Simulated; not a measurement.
# Timings for SiBr3Cl: PBE, CCSD(T) and more

SiBr3Cl has 5 atoms, and is taken here with a charge of +1 and with spin multiplicity 2. A run at the CCSD(T)/def2-TZVPP level (228 basis functions) finished in 27 s, on one NVIDIA H100 GPU and 2 threads of an AMD EPYC 7R13 (Zen 3).

Neighbour distances: Si–Br 2.19 Å, Si–Cl 2.03 Å. Single points, computed with an electronic-structure code. Settings: unrestricted.

| Method | Basis | Energy (hartree) | Correlation energy (hartree) | Wall time | Hardware | Notes |
| --- | --- | --- | --- | --- | --- | --- |
| PBE-D4 | def2-TZVPP (228 functions) | −8470.53290 | – | 80 s | 2 threads, AMD EPYC 7R13 (Zen 3) |  |
| r²SCAN-D4 | def2-TZVPP (228 functions) | −8471.91195 | – | 3.3 min | 2 threads, AMD EPYC 7R13 (Zen 3) |  |
| B3LYP-D4 | def2-TZVPP (228 functions) | −8472.12637 | – | 2.4 min | 2 threads, AMD EPYC 7R13 (Zen 3) |  |
| PBE0-D4 | def2-TZVPP (228 functions) | −8470.84532 | – | 2.4 min | 2 threads, AMD EPYC 7R13 (Zen 3) |  |
| ωB97M-V | def2-TZVPP (228 functions) | −8471.52124 | – | 1.8 min | 2 threads, AMD EPYC 7R13 (Zen 3) |  |
| B2PLYP | def2-TZVPP (228 functions) | −8470.59615 | – | 86 s | 2 threads, AMD EPYC 7R13 (Zen 3) | 37 frozen orbitals |
| MP2 | def2-QZVPP (407 functions) | −8467.76299 | −2.07163 | 39 s | 1 × NVIDIA H100 + 2 threads, AMD EPYC 7R13 (Zen 3) | 37 frozen orbitals |
| CCSD(T) | def2-TZVPP (228 functions) | −8466.69738 | −1.17617 | 27 s | 1 × NVIDIA H100 + 2 threads, AMD EPYC 7R13 (Zen 3) | 37 frozen orbitals |

No ratio to PBE-D4/def2-TZVPP is drawn for the higher levels, because of different hardware or settings or searches for a lower state.

The CCSD(T)/def2-TZVPP run was launched with `dft run in.yaml --threads 2 --pin off --events-out ev --progress --plain --max-ram 31744MiB --backend cuda --devices 0, --max-vram 18GiB`.

Each time is the wall time of a single run on a host shared with other jobs, which makes it rough. Other jobs may have used the GPU too. The times of the program are those of a development build of December 2026. Unless noted, its times include a search for a lower state from other starts. The results hold for the settings shown, and need not be converged.
